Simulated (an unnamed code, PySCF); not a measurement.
# What PW91 and PBE0 cost for C4H8AlNS

C4H8AlNS (SMILES CC(=S)CC#[N+][AlH3-]) has 15 atoms, and is taken here as neutral and with spin multiplicity 1. An NMR calculation at the PBE0/pcSseg-1 level (173 basis functions) needed 27 s in PySCF, on 1 thread of an Arm Neoverse V2.

Neighbour distances include: C–S 1.62 Å, Al–N 2.00 Å, C–N 1.15 Å, C–C 1.42 to 1.53 Å. NMR calculations, run with PySCF 2.14.0 (with in-house routines). Settings: density fitting. Hardware for each run: 1 thread of an Arm Neoverse V2.

| Method | Basis | Mean C shielding (ppm) | Mean H shielding (ppm) | HOMO–LUMO gap (eV) | Wall time | Notes |
| --- | --- | --- | --- | --- | --- | --- |
| PW91 | pcseg-1 (146 functions) | 77.3 | 27.49 | 2.18 | 20 s |  |
| PBE0 | pcSseg-1 (173 functions) | 67.9 | 27.58 | 4.31 | 27 s | also field gradients, a triplet excitation and fields on a grid |

No cost ratio is given, since the runs differ in settings.

Neighbour distances include: C–S 1.62 Å, Al–N 2.00 Å, C–N 1.15 Å, C–C 1.42 to 1.53 Å. Single point, run with the unnamed code. Settings: def2-SVP (146 functions); no search from other starts. r²SCAN-D4 result: energy −852.02147 hartree.

The r²SCAN-D4/def2-SVP run was launched with `dft run input.yaml --threads 4 --pin off --max-ram 7830MiB --events-out events.jsonl --progress --plain --runs-dir runs`.

Times are wall-clock times, each measured once on a shared host, where other jobs can slow it. Results belong to these settings; their convergence is not shown here.
